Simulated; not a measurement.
# Timings for C2H6BNS: PBE and B3LYP

C2H6BNS (SMILES BC1(N)CS1) has 11 atoms, and is taken here as neutral and with spin multiplicity 1. A geometry optimisation at the B3LYP/def2-SVP level (104 basis functions) took 37 s, on 2 threads of an Intel Xeon Platinum 8581C (Emerald Rapids). Every run below took under a minute.

Neighbour distances at the start include: C–S 1.84 Å, C–N 1.43 Å, C–C 1.50 Å, B–C 1.56 Å. Geometry optimisations, computed with an electronic-structure code. Settings: def2-SVP (104 functions).

| Method | Energy (hartree) | Dipole (D) | Wall time | Hardware |
| --- | --- | --- | --- | --- |
| PBE | −556.97512 | 4.77 | 21 s | 2 threads, Intel Xeon 6975P-C (Granite Rapids) |
| B3LYP | −557.37659 | 4.92 | 37 s | 2 threads, Intel Xeon Platinum 8581C (Emerald Rapids) |

No ratio is drawn from the two times, since the runs differ in hardware.

The B3LYP run was launched with `dft run input.yaml --threads 2 --pin off --max-ram 3072MiB --backend cpu --events-out ev --progress --plain --runs-dir out`.

Each time is the wall time of a single run on a shared host, where other jobs can slow it. The program was a development build of December 2026, and later builds may differ in speed. Unless noted, its times include a search for a lower state from other starts. Results belong to these settings; their convergence is not shown here.
